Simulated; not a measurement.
# What revPBE and PBE0 cost for CH2ClF2Si

CH2ClF2Si has 7 atoms, and is taken here with a charge of +1 and with spin multiplicity 1. A run at the PBE0/def2-TZVPD level (224 basis functions) took 2.9 s, on 2 threads of an Intel Xeon 6975P-C (Granite Rapids).

Neighbour distances: Si–Cl 2.05 Å, Si–F 1.61 Å, Si–C 1.82 Å, C–H 1.10 Å. Single point, run with an electronic-structure code. Settings: def2-TZVPD (224 functions). PBE0 took 2.9 s on 2 threads of an Intel Xeon 6975P-C (Granite Rapids). Result: energy −988.06472 hartree.

Another geometry was used too. Neighbour distances: Si–Cl 1.95 Å, Si–F 1.52 Å, Si–C 1.74 Å, C–H 1.04 Å. The geometry need not be a minimum. Single point with forces, run with an electronic-structure code. Settings: def2-SVP (88 functions); no search from other starts. revPBE-D3(BJ)-ATM took 1.8 s on 4 threads of an Arm Neoverse V1. Result: energy −987.76743 hartree.

The PBE0/def2-TZVPD run was launched with `dft run input.yaml --threads 2 --pin off --max-ram 4350MiB --events-out events.jsonl --progress --plain --runs-dir runs`.

Each time is the wall time of a single run on a host shared with other jobs, which makes it rough. The program was a development build of December 2026, and later builds may differ in speed. Unless noted, its times include a search for a lower state from other starts. Results belong to these settings; their convergence is not shown here.
